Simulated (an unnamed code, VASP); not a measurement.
# Mg5Zn11Si16P32: PBEsol and HSE06

The system is a periodic cell of composition Mg5Zn11Si16P32. A run at the HSE06 level (64 atoms, 1×1×1 k mesh) needed 5.7 min in VASP, on one NVIDIA H100 GPU and 1 MPI rank on an Intel Xeon Platinum 8481C (Sapphire Rapids).

Cell: 64 atoms, space group P1, edges of 10.891, 10.889 and 10.438 Å, angles of 90°, 19.34 Å³ per atom. Single point with forces and stress, run with VASP 6.6.1. Settings: plane waves to 520 eV with PAW (Mg, P, Si, Zn); a 1×1×1 k mesh; no spin polarisation. HSE06 (PRECFOCK = Fast) took 5.7 min on one NVIDIA H100 GPU and 1 MPI rank on an Intel Xeon Platinum 8481C (Sapphire Rapids). Result: gap 1.99 eV, pressure 1.3 GPa, largest force 0.523 eV/Å.

The forces show that the atoms are well away from equilibrium. The time of HSE06 includes a first step with PBE, which took 49 s.

Starting cell: 64 atoms, space group P1, edges of 10.941, 10.941 and 10.333 Å, angles of 90°, 19.32 Å³ per atom. Relaxation of the atoms and part of the cell, run with the unnamed code. Further output: populations. Settings: plane waves to 420 eV with PAW; a 1×1×1 shifted k mesh; no spin polarisation; symmetry off; PBEsol. Result: relaxed volume 19.34 Å³/atom, gap 1.80 eV.

Each step of the HSE06 run was launched with `mpirun -np 1 vasp_gam > vasp.out`.

Times are wall-clock times, each measured once on a shared host, where other jobs can slow it. Other jobs may have used the GPU too. The unnamed code was a development build of December 2026. Gaps are read on the k mesh, which can miss the band edges. The results hold for the settings shown, and need not be converged.
